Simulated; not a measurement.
# Ga63BiP64: results and run times by method

The system is a supercell of composition Ga63BiP64. A run at the HSE06 level (128 atoms, 1×1×1 shifted k mesh) finished in 3.2 min, on one NVIDIA GB300 GPU and 8 threads of an Arm Neoverse V2.

Cell: 128 atoms, edges of 15.382 Å, angles of 60°, 20.11 Å³ per atom. Single point with forces, populations and analysis of states, run with an electronic-structure code. Settings: plane waves to 420 eV with PAW; a 1×1×1 shifted k mesh; no spin polarisation; symmetry off. HSE06 took 3.2 min on one NVIDIA GB300 GPU and 8 threads of an Arm Neoverse V2. Result: gap 1.49 eV, largest force 0.158 eV/Å.

Starting cell: 128 atoms, edges of 15.382 Å, angles of 60°, 20.11 Å³ per atom. Its atoms' positions may differ from those above. Relaxation of the atoms, run with an electronic-structure code. Further output: populations. Settings: plane waves to 420 eV with PAW; a 1×1×1 shifted k mesh; no spin polarisation; symmetry off. PBEsol took 19 s on one NVIDIA GB300 GPU and 8 threads of an Arm Neoverse V2. Result: gap 1.02 eV.

The HSE06 run was launched with `dft run in.yaml --threads 8 --pin off --max-ram 118750MiB --runs-dir r --events-out ev --progress --plain --backend cuda --devices 0,`.

Each time is the wall time of a single run on a host shared with other jobs, which makes it rough. Other jobs may have used the GPU too. The times of the program are those of a development build of December 2026. Gaps lie between the cell's highest filled and lowest empty level on the k mesh. The results hold for the settings shown, and need not be converged.
